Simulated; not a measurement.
# SiH4SO at 6 levels of theory: results, times and hardware

SiH4SO has 7 atoms, and is taken here as neutral and with spin multiplicity 1. A run at the CCSD(T)/def2-TZVPP level (171 basis functions) needed 44 s, on 2 threads of an Arm Neoverse N1. Every run below took under a minute.

Neighbour distances include: Si–S 2.21 Å, S–O 1.66 Å, S–H 1.35 Å, Si–H 1.51 to 1.52 Å. Single points, run with an electronic-structure code. Settings: def2-TZVPP (171 functions). Hardware for each run: 2 threads of an Arm Neoverse N1.
- PBE-D4: 2.8 s; energy −764.90810 hartree
- r²SCAN-D4: 6.5 s; energy −765.20833 hartree
- B3LYP-D4: 3.8 s; energy −765.34917 hartree
- PBE0-D4: 3.7 s; energy −764.95995 hartree, HOMO–LUMO gap 4.81 eV
- ωB97M-V: 13 s; energy −765.22194 hartree
- CCSD(T) (11 frozen orbitals): 44 s; energy −764.24337 hartree, correlation energy −0.62275 hartree

With matching settings and hardware, r²SCAN-D4 took about 2.3 times as long as PBE-D4, ωB97M-V about 4.5 times and CCSD(T) about 16 times.

The CCSD(T) run was launched with `dft run in.yaml --threads 2 --pin off --events-out ev --progress --plain --max-ram 4352MiB`.

Times are wall-clock times, each measured once on a shared host, where other jobs can slow it. The program was a development build of December 2026, and later builds may differ in speed. Unless noted, its times include a search for a lower state from other starts. Results belong to these settings; their convergence is not shown here.
